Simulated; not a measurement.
# GeNH3O: results and run times by method

GeNH3O (SMILES O[NH][GeH]) has 6 atoms, and is taken here as neutral and with spin multiplicity 1. A run at the CCSD(T)/def2-TZVP level (128 basis functions) finished in 27 s, on 2 threads of an Arm Neoverse N1.

Neighbour distances include: Ge–N 1.79 Å, N–O 1.42 Å, Ge–H 1.64 Å, O–H 0.97 Å. Single points, run with an electronic-structure code. Each run used 2 threads of an Arm Neoverse N1.
- r²SCAN-D4 (def2-SVP, 75 functions; no search from other starts): 1.7 s; energy −2208.27105 hartree, HOMO–LUMO gap 3.44 eV
- HF (STO-3G, 31 functions): 0.18 s; energy −2180.99866 hartree

No ratio is drawn from the two times, since the runs differ in settings.

Another geometry was used too. Neighbour distances include: Ge–N 1.82 Å, N–O 1.38 Å, Ge–H 1.61 Å, O–H 0.97 Å. Single point, computed with an electronic-structure code. Settings: def2-TZVP (128 functions). CCSD(T) (11 frozen orbitals) took 27 s on 2 threads of an Arm Neoverse N1. Result: energy −2207.11995 hartree, correlation energy −0.72741 hartree.

The CCSD(T)/def2-TZVP run was launched with `dft run input.yaml --threads 2 --pin off --max-ram 5220MiB --events-out events.jsonl --progress --plain --runs-dir runs`.

Each time is the wall time of a single run on a shared host, where other jobs can slow it. The times of the program are those of a development build of December 2026. Unless noted, its times include a search for a lower state from other starts. Results belong to these settings; their convergence is not shown here.
